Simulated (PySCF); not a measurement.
# Timings for C6H8BNO3: PBE and mPW1PW91

C6H8BNO3 (SMILES CC(=O)c1cc(B(O)O)c[nH]1) has 19 atoms, and is taken here as neutral and with spin multiplicity 1. An NMR calculation at the mPW1PW91/6-31G* level (170 basis functions) finished in 24 s in PySCF, on 1 thread of an Intel Xeon 6975P-C (Granite Rapids).

Neighbour distances include: C–O 1.22 Å, C–N 1.34 to 1.37 Å, B–O 1.36 Å, C–C 1.38 to 1.51 Å. NMR calculation with field gradients, computed with PySCF 2.14.0 (with in-house routines). Settings: 6-31G* (170 functions); density fitting. mPW1PW91 took 24 s on 1 thread of an Intel Xeon 6975P-C (Granite Rapids). Result: mean C shielding 82.4 ppm, mean H shielding 28.02 ppm, HOMO–LUMO gap 5.57 eV.

Another geometry was used too. Neighbour distances include: C–O 1.22 Å, C–N 1.34 to 1.38 Å, B–O 1.37 to 1.38 Å, C–C 1.38 to 1.51 Å. Single point, run with PySCF 2.14.0 (with in-house routines). Settings: def2-SVP (194 functions); density fitting. PBE took 24 s on 1 thread of an Intel Xeon 6975P-C (Granite Rapids). Result: energy −537.82979 hartree, HOMO–LUMO gap 3.62 eV, dipole 4.09 D.

Times are wall-clock times, each measured once on a shared host, where other jobs can slow it. Results belong to these settings; their convergence is not shown here.
